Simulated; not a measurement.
# How long does r²SCAN take for CHClMgTe?

CHClMgTe (SMILES [Cl][Mg][CH]=[Te]) has 5 atoms, and is taken here as neutral and with spin multiplicity 1. A run at the r²SCAN-D4/def2-SVP level (81 basis functions) needed 1.5 s, on 2 threads of an Intel Xeon at 2.7 GHz. Every run below took under ten seconds.

Neighbour distances: C–Te 1.97 Å, Mg–Cl 2.14 Å, Mg–C 2.09 Å, C–H 1.08 Å. Single points, run with an electronic-structure code. Hardware for each run: 2 threads of an Intel Xeon at 2.7 GHz.

| Method | Basis | Energy (hartree) | Wall time | Notes |
| --- | --- | --- | --- | --- |
| r²SCAN-D4 | def2-SVP (81 functions) | −966.79456 | 1.5 s | no search from other starts; core potential |
| HF | STO-3G (51 functions) | −7236.85612 | 0.61 s |  |

No cost ratio is given, since the runs differ in settings.

The r²SCAN-D4/def2-SVP run was launched with `dft run input.yaml --threads 2 --pin off --max-ram 4350MiB --events-out events.jsonl --progress --plain --runs-dir runs`.

Times are wall-clock times, each measured once on a host shared with other jobs, which makes it rough. The program was a development build of December 2026, and later builds may differ in speed. Unless noted, its times include a search for a lower state from other starts. Results belong to these settings; their convergence is not shown here.
